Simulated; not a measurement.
How long does HSE06 take for Ge7Si?

The system is a crystal of composition Ge7Si. A run at the HSE06 level (16 atoms, 2×2×2 k mesh) finished in 67 s, on 4 threads of an Intel Xeon 6975P-C (Granite Rapids). Every run below took under five minutes.

Cell: 16 atoms, space group Amm2, edges of 7.975, 7.976 and 7.975 Å, angles of 60°, 22.42 Å³ per atom. Single points with bands on a path, run with an electronic-structure code. Settings: no spin polarisation. Hardware for each run: 4 threads of an Intel Xeon 6975P-C (Granite Rapids).

Method  Basis        k mesh  Gap (eV)  Pressure (GPa)  Largest force (eV/Å)  Wall time  Notes
PBEsol  PAW, 420 eV  2×2×2   0.10      0.1             0.069                 3.7 s      also forces and stress
r²SCAN  PAW, 500 eV  6×6×6   0.45      0.1             0.023                 51 s       also forces and stress
HSE06   PAW, 420 eV  2×2×2   0.86      –               –                     67 s

No ratio to PBEsol is drawn for r²SCAN or HSE06, since the runs differ in settings. From PBEsol to HSE06 the gap goes from 0.10 to 0.86 eV.

The HSE06 run was launched with:
    dft run input.yaml --threads 4 --pin off --max-ram 10240MiB --backend cpu --events-out ev --progress --plain --runs-dir out

Each time is the wall time of a single run on a host shared with other jobs, which makes it rough. The program was a development build of December 2026, and later builds may differ in speed. Gaps are read on the k mesh, which can miss the band edges. The results hold for the settings shown, and need not be converged.
